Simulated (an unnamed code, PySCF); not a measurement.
# What r²SCAN cost for C5H7NSi

C5H7NSi (SMILES N#CC12CC1C2[SiH3]) has 14 atoms, and is taken here as neutral and with spin multiplicity 1.

Neighbour distances include: Si–C 1.90 Å, C–N 1.15 Å, C–C 1.39 to 1.52 Å, Si–H 1.46 Å. Single points, run with the unnamed code. Each run used 4 threads of an Arm Neoverse V2.

| Method | Basis | Energy (hartree) | Wall time | Notes |
| --- | --- | --- | --- | --- |
| r²SCAN-D4 | def2-SVP (137 functions) | −538.43386 | 1.9 s | no search from other starts |
| HF | STO-3G (46 functions) | −530.33145 | 0.18 s |  |

No ratio is drawn from the two times, since the runs differ in settings.

Neighbour distances include: Si–C 1.90 Å, C–N 1.15 Å, C–C 1.39 to 1.52 Å, Si–H 1.46 Å. NMR calculation with field gradients, run with PySCF 2.14.0 (with in-house routines). Settings: pcSseg-1 (161 functions); density fitting; PBE0. Result: mean C shielding 144.0 ppm, mean H shielding 28.99 ppm, HOMO–LUMO gap 7.40 eV.

The r²SCAN-D4/def2-SVP run was launched with `dft run input.yaml --threads 4 --pin off --max-ram 7830MiB --events-out events.jsonl --progress --plain --runs-dir runs`.

Each time is the wall time of a single run on a host shared with other jobs, which makes it rough. The times of the unnamed code are those of a development build of December 2026. Unless noted, its times include a search for a lower state from other starts. The results hold for the settings shown, and need not be converged.
